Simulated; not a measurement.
# The cost of calculations on AlSiH4SF

AlSiH4SF has 8 atoms, and is taken here as neutral and with spin multiplicity 1. A run at the r²SCAN-D4/def2-SVP level (88 basis functions) finished in 5.7 s, on 1 thread of an AMD EPYC (Zen 3). Every run below took under ten seconds.

Neighbour distances include: Si–S 2.02 Å, Al–S 2.45 Å, Al–Si 2.89 Å, Al–F 1.65 Å. Single points, run with an electronic-structure code. Each one ran with 1 thread of an AMD EPYC (Zen 3).

| Method | Basis | Energy (hartree) | Wall time | Notes |
| --- | --- | --- | --- | --- |
| r²SCAN-D4 | def2-SVP (88 functions) | −1031.93486 | 5.7 s | no search from other starts |
| HF | STO-3G (36 functions) | −1018.14229 | 0.69 s |  |

No ratio is drawn from the two times, since the runs differ in settings.

The r²SCAN-D4/def2-SVP run was launched with `dft run input.yaml --threads 1 --pin off --max-ram 2610MiB --events-out events.jsonl --progress --plain --runs-dir runs`.

Each time is the wall time of a single run on a host shared with other jobs, which makes it rough. The program was a development build of December 2026, and later builds may differ in speed. Unless noted, its times include a search for a lower state from other starts. The results hold for the settings shown, and need not be converged.
